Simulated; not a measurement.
# WNH7OF2: results and run times by method

WNH7OF2 has 12 atoms, and is taken here as neutral and with spin multiplicity 1. A geometry optimisation at the PBE0-D4/def2-SVP level (123 basis functions) finished in 43 s, on 4 threads of an Arm Neoverse V2. Every run below took under a minute.

Neighbour distances at the start include: W–F 1.84 to 1.93 Å, W–O 1.88 Å, W–H 1.66 to 1.71 Å, O–H 0.96 Å. No bond of normal length joins WH4OF2 and NH3, which come within 2.22 Å. Geometry optimisation, computed with an electronic-structure code. Settings: def2-SVP (123 functions); core potential. PBE0-D4 took 43 s on 4 threads of an Arm Neoverse V2. Result: energy −400.46939 hartree, dipole 6.36 D.

Neighbour distances at the start include: W–F 1.88 to 1.89 Å, W–O 1.92 Å, W–H 1.69 Å, O–H 0.99 Å. No bond of normal length joins WH4OF2 and NH3, which come within 2.13 Å. Geometry optimisation, run with an electronic-structure code. Settings: def2-SVP (123 functions); core potential. PBE-D4 took 23 s on 4 threads of an Arm Neoverse V2. Result: energy −400.52953 hartree, dipole 5.18 D.

The PBE0-D4 run was launched with `dft run input.yaml --threads 4 --pin off --max-ram 5120MiB --backend cpu --events-out ev --progress --plain --runs-dir out`.

Times are wall-clock times, each measured once on a host shared with other jobs, which makes it rough. The times of the program are those of a development build of December 2026. Unless noted, its times include a search for a lower state from other starts. Results belong to these settings; their convergence is not shown here.
